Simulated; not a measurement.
How long does CCSD(T) take for C6H7NO?

C6H7NO (SMILES Cc1cc(O)ccn1) has 15 atoms, and is taken here as neutral and with spin multiplicity 1. A run at the CCSD(T)/def2-TZVPP level (346 basis functions) needed 15 s, on one NVIDIA H100 GPU and 2 threads of an AMD EPYC 7R13 (Zen 3). Every run below took under a minute.

Neighbour distances include: C–O 1.35 Å, C–N 1.33 Å, C–C 1.38 to 1.50 Å, O–H 0.96 Å. Single points, run with an electronic-structure code. Hardware for each run: one NVIDIA H100 GPU and 2 threads of an AMD EPYC 7R13 (Zen 3).

Method     Basis                       Energy (hartree)  Correlation energy (hartree)  HOMO–LUMO gap (eV)  Dipole (D)  Wall time  Notes
BLYP-D4    def2-TZVPP (346 functions)  −362.87418        –                             4.43                –           6.5 s
revPBE-D4  def2-TZVPP (346 functions)  −362.91375        –                             4.44                –           6.0 s
B97M-V     def2-TZVPP (346 functions)  −362.95486        –                             5.21                –           8.5 s
r²SCAN-D4  def2-TZVPP (346 functions)  −362.77338        –                             4.93                2.64        7.5 s      also forces
HSE06-D4   def2-TZVPP (346 functions)  −362.54197        –                             6.07                –           8.5 s
PBE0-D4    def2-TZVPP (346 functions)  −362.56198        –                             6.84                –           6.0 s
ωB97X-V    def2-TZVPP (346 functions)  −362.86048        –                             11.15               –           7.0 s
B2PLYP     def2-TZVPP (346 functions)  −362.67359        –                             –                   –           9.0 s      8 frozen orbitals
MP2        def2-QZVPP (666 functions)  −362.23347        −1.48029                      –                   –           12 s       8 frozen orbitals
RPA@PBE    def2-TZVPP (346 functions)  −362.83545        −2.17487                      –                   –           11 s       8 frozen orbitals
CCSD(T)    def2-TZVPP (346 functions)  −362.21996        −1.48234                      –                   –           15 s       8 frozen orbitals

No ratio to BLYP-D4/def2-TZVPP is drawn for the higher levels, because of different settings or a GPU on a shared host.

The CCSD(T)/def2-TZVPP run was launched with:
    dft run in.yaml --threads 2 --pin off --events-out ev --progress --plain --max-ram 32768MiB --backend cuda --devices 0, --max-vram 18GiB

Each time is the wall time of a single run on a host shared with other jobs, which makes it rough. Other jobs may have used the GPU too. The program was a development build of December 2026, and later builds may differ in speed. Unless noted, its times include a search for a lower state from other starts. The results hold for the settings shown, and need not be converged.
